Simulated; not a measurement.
# C7H8: results and run times by method

C7H8 (SMILES C#CC(C)=CC=C) has 15 atoms, and is taken here as neutral and with spin multiplicity 1. A run at the CCSD(T)/def2-SVP level (138 basis functions) took 58 s, on 2 threads of an Arm Neoverse V1. Every run below took under a minute.

Neighbour distances: C–C 1.22 to 1.51 Å, C–H 1.07 to 1.10 Å. Single points, computed with an electronic-structure code. Each one ran with 2 threads of an Arm Neoverse V1.

| Method | Basis | Energy (hartree) | Correlation energy (hartree) | Wall time | Notes |
| --- | --- | --- | --- | --- | --- |
| MP2 | def2-TZVPP (329 functions) | −270.84836 | −1.11716 | 19 s | 7 frozen orbitals |
| CCSD(T) | def2-SVP (138 functions) | −270.45839 | −1.02384 | 58 s | 7 frozen orbitals |

No ratio is drawn from the two times, since the runs differ in settings.

Another geometry was used too. Neighbour distances: C–C 1.20 to 1.50 Å, C–H 1.05 to 1.09 Å. Single point, run with an electronic-structure code. Settings: def2-SVP (138 functions); no search from other starts. r²SCAN-D4 took 3.6 s on 2 threads of an Arm Neoverse V1. Result: energy −271.08321 hartree, HOMO–LUMO gap 3.51 eV.

The CCSD(T)/def2-SVP run was launched with `dft run input.yaml --threads 2 --pin off --max-ram 5220MiB --events-out events.jsonl --progress --plain --runs-dir runs`.

Each time is the wall time of a single run on a host shared with other jobs, which makes it rough. The times of the program are those of a development build of December 2026. Unless noted, its times include a search for a lower state from other starts. The results hold for the settings shown, and need not be converged.
